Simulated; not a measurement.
# How long does CCSD(T) take for CH4BClOSi?

CH4BClOSi has 9 atoms, and is taken here as neutral and with spin multiplicity 1. A run at the CCSD(T)/def2-TZVPP level (233 basis functions) took 1.7 min, on 4 threads of an Arm Neoverse V1.

Neighbour distances include: B–Cl 1.80 Å, Si–O 1.78 Å, Si–C 2.24 Å, B–Si 2.04 Å. Single points, run with an electronic-structure code. Each one ran with 4 threads of an Arm Neoverse V1.

| Method | Basis | Energy (hartree) | Correlation energy (hartree) | HOMO–LUMO gap (eV) | Dipole (D) | Wall time | Notes |
| --- | --- | --- | --- | --- | --- | --- | --- |
| LDA | def2-TZVPP (233 functions) | −886.53134 | – | 2.50 | – | 1.3 s |  |
| BLYP-D4 | def2-TZVPP (233 functions) | −890.32929 | – | 2.53 | – | 2.2 s |  |
| B97M-V | def2-TZVPP (233 functions) | −890.15982 | – | 2.99 | – | 8.5 s |  |
| r²SCAN-D4 | def2-TZVPP (233 functions) | −890.23012 | – | 2.91 | 2.52 | 4.8 s | also forces |
| CAM-B3LYP-D4 | def2-TZVPP (233 functions) | −890.31950 | – | 6.95 | – | 3.3 s |  |
| HSE06-D4 | def2-TZVPP (233 functions) | −889.90911 | – | 3.80 | – | 3.1 s |  |
| PBE0-D4 | def2-TZVPP (233 functions) | −889.93113 | – | 4.58 | – | 2.9 s |  |
| B2PLYP | def2-TZVPP (233 functions) | −889.99737 | – | – | – | 5.5 s | 13 frozen orbitals |
| MP2 | def2-QZVPP (431 functions) | −889.14589 | −0.87004 | – | – | 18 s | 13 frozen orbitals |
| RPA@PBE | def2-TZVPP (233 functions) | −889.52577 | −1.34627 | – | – | 4.7 s | 13 frozen orbitals |
| CCSD(T) | def2-TZVPP (233 functions) | −889.13780 | −0.88985 | – | – | 1.7 min | 13 frozen orbitals |

At the same numerical settings on the same kind of machine, B2PLYP/def2-TZVPP took about 4.2 times as long as LDA/def2-TZVPP, RPA@PBE/def2-TZVPP about 3.6 times and CCSD(T)/def2-TZVPP about 77 times. No ratio to LDA/def2-TZVPP is drawn for r²SCAN-D4/def2-TZVPP or MP2/def2-QZVPP, since the runs differ in settings.

The CCSD(T)/def2-TZVPP run was launched with `dft run in.yaml --threads 4 --pin off --events-out ev --progress --plain --max-ram 10444MiB`.

Each time is the wall time of a single run on a host shared with other jobs, which makes it rough. The program was a development build of December 2026, and later builds may differ in speed. Unless noted, its times include a search for a lower state from other starts. The results hold for the settings shown, and need not be converged.
